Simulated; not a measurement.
# C2H5FZn at 3 levels of theory: results, times and hardware

C2H5FZn has 9 atoms, and is taken here with a charge of +1 and with spin multiplicity 2. A run at the ωB97X/6-31G* level (86 basis functions) finished in 24 s, on 4 threads of an Arm Neoverse V1. Every run below took under a minute.

Neighbour distances: Zn–F 1.76 Å, Zn–C 1.93 Å, C–C 1.53 Å, C–H 1.09 Å. Single points, run with an electronic-structure code. Settings: unrestricted. Each one ran with 4 threads of an Arm Neoverse V1.

| Method | Basis | Energy (hartree) | Wall time | Notes |
| --- | --- | --- | --- | --- |
| revPBE-D4 | aug-cc-pVDZ (173 functions) | −1958.01590 | 15 s | also forces |
| r²SCAN0-D4 | STO-3G (38 functions) | −1935.20376 | 3.1 s | also forces |
| ωB97X | 6-31G* (86 functions) | −1957.78882 | 24 s |  |

No ratio to revPBE-D4/aug-cc-pVDZ is drawn for r²SCAN0-D4/STO-3G or ωB97X/6-31G*, since the runs differ in settings.

The ωB97X/6-31G* run was launched with `dft run in.yaml --threads 4 --pin off --events-out ev --progress --plain --max-ram 10444MiB`.

Each time is the wall time of a single run on a host shared with other jobs, which makes it rough. The times of the program are those of a development build of December 2026. Unless noted, its times include a search for a lower state from other starts. The results hold for the settings shown, and need not be converged.
